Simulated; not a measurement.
What PBE and CCSD(T) cost for HgCl2

HgCl2 has 3 atoms, and is taken here with a charge of +1 and with spin multiplicity 2. A run at the CCSD(T)/def2-TZVPP level (143 basis functions) needed 39 s, on 2 threads of an Intel Xeon Platinum 8488C (Sapphire Rapids), building on an earlier run. Every run below took under a minute.

Neighbour distances: Hg–Cl 2.28 Å. Single points, run with an electronic-structure code. Settings: unrestricted; core potential. Hardware for each run: 2 threads of an Intel Xeon Platinum 8488C (Sapphire Rapids).

Method        Basis                       Energy (hartree)  Correlation energy (hartree)  Wall time  Notes
LDA           def2-TZVP (117 functions)   −1070.40027       –                             2.7 s      no search from other starts; started from an earlier run
PBE-D4        def2-TZVP (117 functions)   −1073.25930       –                             6.0 s      no search from other starts; started from an earlier run
r²SCAN-D4     def2-TZVP (117 functions)   −1073.59587       –                             17 s       no search from other starts; started from an earlier run
CAM-B3LYP-D4  def2-TZVP (117 functions)   −1073.55505       –                             13 s       no search from other starts; started from an earlier run
PBE0-D4       def2-TZVP (117 functions)   −1073.27627       –                             38 s
r²SCAN0-D4    def2-TZVP (117 functions)   −1073.51688       –                             22 s       no search from other starts; started from an earlier run
CCSD(T)       def2-TZVPP (143 functions)  −1072.25097       −1.01202                      39 s       10 frozen orbitals; no search from other starts; started from an earlier run

No ratio to PBE-D4/def2-TZVP is drawn for the higher levels, because of different settings or a start from an earlier run.

The CCSD(T)/def2-TZVPP run was launched with:
    dft run in.yaml --threads 2 --pin off --events-out ev --progress --plain --max-ram 4352MiB

Each time is the wall time of a single run on a shared host, where other jobs can slow it. The times of the program are those of a development build of December 2026. Unless noted, its times include a search for a lower state from other starts. The results hold for the settings shown, and need not be converged.
